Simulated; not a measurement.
GeSiN at 13 levels of theory: results, times and hardware

GeSiN has 3 atoms, and is taken here with a charge of +1 and with spin multiplicity 3, which need not be its ground state. A run at the CCSDT(Q)/cc-pVDZ level (59 basis functions) needed 1.8 min, on 1 thread of an Arm Neoverse V2. Every run below took under five minutes.

Neighbour distances: Ge–Si 2.35 Å, Si–N 1.60 Å. Single points, computed with an electronic-structure code.

Method    Basis                    Energy (hartree)  Correlation energy (hartree)  Wall time  Hardware                                            Notes
BLYP      cc-pVDZ (59 functions)   −2420.82092       –                             15 s       1 thread, Arm Neoverse V2                           unrestricted
PBE       cc-pVDZ (59 functions)   −2420.23398       –                             14 s       1 thread, Arm Neoverse V2                           unrestricted
r²SCAN    cc-pVDZ (59 functions)   −2420.67850       –                             41 s       1 thread, Arm Neoverse V2                           unrestricted
HF        cc-pVDZ (59 functions)   −2418.31296       –                             9.5 s      1 thread, Arm Neoverse V2                           unrestricted
B3LYP     cc-pVDZ (59 functions)   −2420.81275       –                             11 s       1 thread, Arm Neoverse V2                           unrestricted
HSE06     cc-pVDZ (59 functions)   −2420.29181       –                             14 s       1 thread, Arm Neoverse V2                           unrestricted
PBE0      cc-pVDZ (59 functions)   −2420.29908       –                             10 s       1 thread, Arm Neoverse V2                           unrestricted
B2PLYP    cc-pVDZ (59 functions)   −2420.15800       –                             20 s       1 thread, Arm Neoverse V2                           20 frozen orbitals; unrestricted
MP2       def2-SVP (64 functions)  −2418.14707       −0.21454                      13 s       1 thread, Arm Neoverse V2                           20 frozen orbitals; unrestricted
RPA@PBE   cc-pVDZ (59 functions)   −2418.72623       −0.47708                      18 s       1 thread, Arm Neoverse V2                           20 frozen orbitals; unrestricted
CCSD(T)   cc-pVDZ (59 functions)   −2418.60060       −0.28764                      41 s       1 thread, Arm Neoverse V2                           20 frozen orbitals; unrestricted
CCSD(T)   cc-pVTZ (107 functions)  −2418.76156       −0.37388                      35 s       1 × NVIDIA H100 + 2 threads, AMD EPYC 7R13 (Zen 3)  20 frozen orbitals; restricted open-shell; also forces
CCSDT(Q)  cc-pVDZ (59 functions)   −2418.61141       −0.29845                      1.8 min    1 thread, Arm Neoverse V2                           20 frozen orbitals; unrestricted
full CI   STO-3G (32 functions)    −2408.19946       –                             14 s       1 thread, Arm Neoverse V2                           20 frozen orbitals; restricted open-shell; scalar-relativistic

No ratio to PBE/cc-pVDZ is drawn for the higher levels, because of different hardware or settings or searches for a lower state. ⟨S²⟩ of the unrestricted determinant reaches 2.65, against 2.00 for a pure spin state. CCSDT(Q)/cc-pVDZ lies 10.81 millihartree below CCSD(T)/cc-pVDZ. The T1 diagnostic reaches 0.098, so coupled cluster is less dependable here than usual.

The CCSDT(Q)/cc-pVDZ run was launched with:
    dft run in.yaml --threads 1 --pin off --events-out ev --progress --plain --max-ram 2393MiB

Each time is the wall time of a single run on a shared host, where other jobs can slow it. Other jobs may have used the GPU too. The times of the program are those of a development build of December 2026. Unless noted, its times include a search for a lower state from other starts. Results belong to these settings; their convergence is not shown here.
